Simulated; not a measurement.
# BaPdF4: results and run times by method

The system is a crystal of composition BaPdF4. A relaxation of cell and atoms at the r²SCAN+rVV10 level (6 atoms, 6×6×6 k mesh) took 2.1 min, on 2 threads of an Intel Xeon at 2.7 GHz. Every run below took under five minutes.

Starting cell: 6 atoms, space group I-4m2, edges of 5.355 Å, angles of 109.3°, 109.3° and 109.9°, 19.70 Å³ per atom. Relaxation of cell and atoms, computed with an electronic-structure code. Further output: fields on a grid. Settings: plane waves to 500 eV with PAW; a 6×6×6 k mesh; no spin polarisation. r²SCAN+rVV10 took 2.1 min on 2 threads of an Intel Xeon at 2.7 GHz. Result: relaxed volume 19.54 Å³/atom, gap 2.49 eV.

Starting cell: 6 atoms, space group P1, edges of 5.374, 5.275 and 5.341 Å, angles of 109.2°, 108.9° and 109.5°, 19.63 Å³ per atom. Relaxation of cell and atoms, computed with an electronic-structure code. Settings: plane waves to 420 eV with PAW; a 4×4×4 k mesh; no spin polarisation. PBEsol took 72 s on 2 threads of an Intel Xeon at 2.7 GHz. Result: relaxed volume 19.69 Å³/atom, gap 2.12 eV.

The r²SCAN+rVV10 run was launched with `dft run input.yaml --threads 2 --pin off --max-ram 2211MiB --backend cpu --events-out ev --progress --plain --runs-dir out`.

Times are wall-clock times, each measured once on a host shared with other jobs, which makes it rough. The times of the program are those of a development build of December 2026. Gaps are read on the k mesh, which can miss the band edges. The results hold for the settings shown, and need not be converged.
